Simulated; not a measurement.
# The cost of calculations on PNH3S

PNH3S (SMILES [NH-][PH2+][S-]) has 6 atoms, and is taken here with a charge of −1 and with spin multiplicity 1. A run at the CCSD(T)/def2-SVPD level (95 basis functions) finished in 6.0 s, on 1 thread of an Arm Neoverse V1. Every run below took under ten seconds.

Neighbour distances: P–S 2.03 Å, P–N 1.61 Å, P–H 1.43 to 1.45 Å, N–H 1.02 Å. Single points, run with an electronic-structure code. Hardware for each run: 1 thread of an Arm Neoverse V1.
- MP2 (def2-TZVPPD, 187 functions; 11 frozen orbitals): 4.5 s; energy −795.11495 hartree, correlation energy −0.56719 hartree
- CCSD(T) (def2-SVPD, 95 functions; 11 frozen orbitals): 6.0 s; energy −794.73979 hartree, correlation energy −0.51630 hartree

No ratio is drawn from the two times, since the runs differ in settings.

Another geometry was used too. Neighbour distances: P–S 1.96 Å, P–N 1.57 Å, P–H 1.41 to 1.43 Å, N–H 1.01 Å. Single point, computed with an electronic-structure code. Settings: def2-SVPD (95 functions); no search from other starts. r²SCAN-D4 took 2.3 s on 1 thread of an Arm Neoverse V1. Result: energy −795.80471 hartree.

The CCSD(T)/def2-SVPD run was launched with `dft run input.yaml --threads 1 --pin off --max-ram 2610MiB --events-out events.jsonl --progress --plain --runs-dir runs`.

Each time is the wall time of a single run on a shared host, where other jobs can slow it. The program was a development build of December 2026, and later builds may differ in speed. Unless noted, its times include a search for a lower state from other starts. Results belong to these settings; their convergence is not shown here.
